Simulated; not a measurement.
# Timings for C2H7Sn: HF and r²SCAN

C2H7Sn (SMILES C[CH-][SnH3]) has 10 atoms, and is taken here with a charge of −1 and with spin multiplicity 1. A run at the r²SCAN-D4/def2-SVPD level (128 basis functions) needed 2.4 s, on 2 threads of an Arm Neoverse V1. Every run below took under ten seconds.

Neighbour distances: Sn–C 2.13 Å, C–C 1.52 Å, Sn–H 1.78 to 1.92 Å, C–H 1.09 to 1.11 Å. Single points, run with an electronic-structure code. Each run used 2 threads of an Arm Neoverse V1.

| Method | Basis | Energy (hartree) | Wall time | Notes |
| --- | --- | --- | --- | --- |
| r²SCAN-D4 | def2-SVPD (128 functions) | −294.60908 | 2.4 s | no search from other starts; core potential |
| HF | STO-3G (44 functions) | −6041.89632 | 0.34 s |  |

No cost ratio is given, since the runs differ in settings.

The r²SCAN-D4/def2-SVPD run was launched with `dft run input.yaml --threads 2 --pin off --max-ram 4350MiB --events-out events.jsonl --progress --plain --runs-dir runs`.

Each time is the wall time of a single run on a shared host, where other jobs can slow it. The times of the program are those of a development build of December 2026. Unless noted, its times include a search for a lower state from other starts. Results belong to these settings; their convergence is not shown here.
